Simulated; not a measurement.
# InBH3Cl: results and run times by method

InBH3Cl (SMILES [BH2][InH][Cl]) has 6 atoms, and is taken here as neutral and with spin multiplicity 1. A run at the CCSD(T)/def2-TZVPP level (165 basis functions) finished in 45 s, on 2 threads of an Arm Neoverse V1. Every run below took under a minute.

Neighbour distances: In–Cl 2.37 Å, In–B 2.23 Å, In–H 1.71 Å, B–H 1.19 Å. Single points, run with an electronic-structure code. Settings: def2-TZVPP (165 functions); core potential. Hardware for each run: 2 threads of an Arm Neoverse V1.

| Method | Energy (hartree) | Correlation energy (hartree) | HOMO–LUMO gap (eV) | Wall time | Notes |
| --- | --- | --- | --- | --- | --- |
| PBE-D4 | −676.77074 | – | – | 1.8 s |  |
| r²SCAN-D4 | −677.02767 | – | – | 4.4 s |  |
| B3LYP-D4 | −677.10616 | – | – | 2.7 s |  |
| PBE0-D4 | −676.81791 | – | 4.87 | 2.4 s |  |
| ωB97M-V | −676.90978 | – | – | 9.5 s |  |
| CCSD(T) | −675.79770 | −0.62612 | – | 45 s | 10 frozen orbitals |

On like hardware and at like settings, r²SCAN-D4 took about 2.4 times as long as PBE-D4, ωB97M-V about 5.3 times and CCSD(T) about 25 times.

The CCSD(T) run was launched with `dft run in.yaml --threads 2 --pin off --events-out ev --progress --plain --max-ram 4352MiB`.

Times are wall-clock times, each measured once on a host shared with other jobs, which makes it rough. The times of the program are those of a development build of December 2026. Unless noted, its times include a search for a lower state from other starts. The results hold for the settings shown, and need not be converged.
